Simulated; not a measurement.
# VZn16Si15P32 at 2 levels of theory: results, times and hardware

The system is a supercell of composition VZn16Si15P32 with a charge of −1 per cell. A run at the HSE06 level (64 atoms, 1×1×1 shifted k mesh) took 20 s, on one NVIDIA GB200 GPU and 8 threads of an Arm Neoverse V2.

Cell: 64 atoms, edges of 10.705, 10.705 and 10.445 Å, angles of 90°, 18.70 Å³ per atom. Single points with forces, populations and analysis of states, run with an electronic-structure code. Settings: a 1×1×1 shifted k mesh; no spin polarisation; symmetry off. Each one ran with one NVIDIA GB200 GPU and 8 threads of an Arm Neoverse V2.

| Method | Basis | Gap (eV) | Largest force (eV/Å) | Wall time |
| --- | --- | --- | --- | --- |
| r²SCAN | PAW, 500 eV | 0.12 | 0.212 | 4.4 s |
| HSE06 | PAW, 420 eV | 1.65 | 0.621 | 20 s |

No ratio is drawn from the two times, since the runs differ in settings.

The HSE06 run was launched with `dft run in.yaml --threads 8 --pin off --max-ram 118750MiB --runs-dir r --events-out ev --progress --plain --backend cuda --devices 0, --max-vram 170GiB`.

Times are wall-clock times, each measured once on a shared host, where other jobs can slow it. Other jobs may have used the GPU too. The times of the program are those of a development build of December 2026. Gaps lie between the cell's highest filled and lowest empty level on the k mesh. Results belong to these settings; their convergence is not shown here.
